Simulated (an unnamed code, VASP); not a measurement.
# The cost of calculations on Sc3

The system is a slab of composition Sc3. A run at the r²SCAN level (3 atoms, 12×12×1 k mesh) needed 25 s in the unnamed code, on 2 threads of an AMD EPYC 7R43 (Zen 3).

Starting cell: 3 atoms, edges of 3.277, 3.277 and 21.096 Å, angles of 90°, 90° and 120°. Relaxation of the atoms, computed with VASP 6.6.1. Settings: plane waves to 450 eV with PAW (Sc_sv); a 12×12×1 k mesh; no spin polarisation; PBEsol. Result: no gap.

Another structure of this composition: 3 atoms, edges of 3.181, 3.181 and 25.227 Å, angles of 90°, 90° and 120°. Single point with forces and fields on a grid, run with the unnamed code. Settings: plane waves to 500 eV with PAW (an earlier set); a 12×12×1 k mesh; no spin polarisation. r²SCAN took 25 s on 2 threads of an AMD EPYC 7R43 (Zen 3). Result: no gap, largest force 0.099 eV/Å.

The r²SCAN run was launched with `dft run input.yaml --threads 2 --pin off --max-ram 5120MiB --backend cpu --events-out ev --progress --plain --runs-dir out`.

Each time is the wall time of a single run on a shared host, where other jobs can slow it. The times of the unnamed code are those of a development build of December 2026. The results hold for the settings shown, and need not be converged.
